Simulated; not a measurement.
# Timings for CrN2H2F2: PBE, PBE0 and more

CrN2H2F2 has 7 atoms, and is taken here with a charge of +1 and with spin multiplicity 2. A run at the PBE0-D4/def2-TZVP level (181 basis functions) finished in 7.5 s, on 4 threads of an Arm Neoverse V1, building on an earlier run. Every run below took under ten seconds.

Neighbour distances: Cr–F 1.71 Å, Cr–N 1.58 Å, N–H 1.02 Å. Single points, run with an electronic-structure code. Settings: def2-TZVP (181 functions); unrestricted; no search from other starts; started from an earlier run. Hardware for each run: 4 threads of an Arm Neoverse V1.

| Method | Energy (hartree) | Wall time |
| --- | --- | --- |
| PBE-D4 | −1354.17413 | 3.7 s |
| r²SCAN-D4 | −1354.51789 | 9.0 s |
| PBE0-D4 | −1354.08671 | 7.5 s |

No ratio to PBE-D4 is drawn for r²SCAN-D4 or PBE0-D4, because of a start from an earlier run. ⟨S²⟩ of the unrestricted determinant reaches 1.02, against 0.75 for a pure spin state.

The PBE0-D4 run was launched with `dft run in.yaml --threads 4 --pin off --events-out ev --progress --plain --max-ram 3916MiB`.

Times are wall-clock times, each measured once on a shared host, where other jobs can slow it. The times of the program are those of a development build of December 2026. Results belong to these settings; their convergence is not shown here.
